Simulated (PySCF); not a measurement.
C6H11PS at 2 levels of theory: results, times and hardware

C6H11PS (SMILES CC1=CCP(C)(=S)C1) has 19 atoms, and is taken here as neutral and with spin multiplicity 1. An NMR calculation at the PBE0/pcSseg-1 level (205 basis functions) needed 38 s in PySCF, on 1 thread of an Arm Neoverse V1. Every run below took under a minute.

Neighbour distances: P–S 1.94 Å, C–P 1.82 to 1.85 Å, C–C 1.34 to 1.51 Å, C–H 1.09 to 1.10 Å. NMR calculations, run with PySCF 2.14.0 (with in-house routines). Settings: pcSseg-1 (205 functions); density fitting. Hardware for each run: 1 thread of an Arm Neoverse V1.

Method  Mean C shielding (ppm)  Mean H shielding (ppm)  HOMO–LUMO gap (eV)  Wall time  Notes
PBE     110.7                   28.95                   4.07                51 s
PBE0    116.1                   28.93                   6.75                38 s       continuum solvent, chloroform

No ratio is drawn from the two times, since the runs differ in settings.

Times are wall-clock times, each measured once on a shared host, where other jobs can slow it. The results hold for the settings shown, and need not be converged.
